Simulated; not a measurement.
# CO2S2: results and run times by method

CO2S2 has 5 atoms, and is taken here as neutral and with spin multiplicity 1. A run at the CCSD(T)/def2-SVP level (78 basis functions) took 7.5 s, on 1 thread of an Arm Neoverse N1.

Neighbour distances: S–S 2.62 Å, S–O 1.73 Å, C–S 1.81 Å, C–O 1.20 Å. Single points, computed with an electronic-structure code. Hardware for each run: 1 thread of an Arm Neoverse N1.
- MP2 (def2-TZVPP, 177 functions; 13 frozen orbitals): 8.7 s; energy −983.62773 hartree, correlation energy −0.95603 hartree
- CCSD(T) (def2-SVP, 78 functions; 13 frozen orbitals): 7.5 s; energy −982.94637 hartree, correlation energy −0.80106 hartree

No cost ratio is given, since the runs differ in settings.

Another geometry was used too. Neighbour distances: S–S 2.57 Å, S–O 1.69 Å, C–S 1.77 Å, C–O 1.19 Å. Single point, run with an electronic-structure code. Settings: def2-SVP (78 functions); no search from other starts. r²SCAN-D4 took 3.3 s on 1 thread of an Arm Neoverse N1. Result: energy −984.32486 hartree.

The CCSD(T)/def2-SVP run was launched with `dft run input.yaml --threads 1 --pin off --max-ram 2610MiB --events-out events.jsonl --progress --plain --runs-dir runs`.

Times are wall-clock times, each measured once on a shared host, where other jobs can slow it. The program was a development build of December 2026, and later builds may differ in speed. Unless noted, its times include a search for a lower state from other starts. The results hold for the settings shown, and need not be converged.
